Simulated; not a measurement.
# How long does CCSD(T) take for C4H8SSe?

C4H8SSe (SMILES CC(=S)C(C)[SeH]) has 14 atoms, and is taken here as neutral and with spin multiplicity 1. A run at the CCSD(T)/def2-SVP level (146 basis functions) took 39 s, on 4 threads of an Arm Neoverse V1.

Neighbour distances include: C–Se 2.01 Å, C–S 1.64 Å, C–C 1.50 to 1.52 Å, Se–H 1.48 Å. Single points, run with an electronic-structure code. Each run used 4 threads of an Arm Neoverse V1.

| Method | Basis | Energy (hartree) | Correlation energy (hartree) | Wall time | Notes |
| --- | --- | --- | --- | --- | --- |
| MP2 | def2-TZVPP (326 functions) | −2954.68513 | −1.13621 | 14 s | 18 frozen orbitals |
| CCSD(T) | def2-SVP (146 functions) | −2953.97159 | −1.02743 | 39 s | 18 frozen orbitals |

No cost ratio is given, since the runs differ in settings.

Another geometry was used too. Neighbour distances include: C–Se 2.03 Å, C–S 1.63 Å, C–C 1.48 to 1.52 Å, Se–H 1.44 Å. Single point, run with an electronic-structure code. Settings: def2-SVP (146 functions); no search from other starts. r²SCAN-D4 took 2.4 s on 4 threads of an Arm Neoverse V1. Result: energy −2956.31026 hartree.

The CCSD(T)/def2-SVP run was launched with `dft run input.yaml --threads 4 --pin off --max-ram 7830MiB --events-out events.jsonl --progress --plain --runs-dir runs`.

Each time is the wall time of a single run on a host shared with other jobs, which makes it rough. The program was a development build of December 2026, and later builds may differ in speed. Unless noted, its times include a search for a lower state from other starts. The results hold for the settings shown, and need not be converged.
